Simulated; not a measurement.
# Timings for InGeSiF2: HF and r²SCAN

InGeSiF2 has 5 atoms, and is taken here as neutral and with spin multiplicity 2. A run at the r²SCAN-D4/def2-SVP level (104 basis functions) needed 4.8 s, on 2 threads of an Intel Xeon 6975P-C (Granite Rapids). Every run below took under ten seconds.

Neighbour distances: In–F 2.21 to 2.46 Å, Ge–Si 2.40 Å, Ge–F 2.07 Å. Single points, run with an electronic-structure code. Settings: unrestricted. Each run used 2 threads of an Intel Xeon 6975P-C (Granite Rapids).

| Method | Basis | Energy (hartree) | Wall time | Notes |
| --- | --- | --- | --- | --- |
| r²SCAN-D4 | def2-SVP (104 functions) | −2755.79055 | 4.8 s | no search from other starts; core potential |
| HF | STO-3G (64 functions) | −8216.14586 | 8.7 s |  |

No cost ratio is given, since the runs differ in settings.

The r²SCAN-D4/def2-SVP run was launched with `dft run input.yaml --threads 2 --pin off --max-ram 4350MiB --events-out events.jsonl --progress --plain --runs-dir runs`.

Times are wall-clock times, each measured once on a host shared with other jobs, which makes it rough. The program was a development build of December 2026, and later builds may differ in speed. Unless noted, its times include a search for a lower state from other starts. Results belong to these settings; their convergence is not shown here.
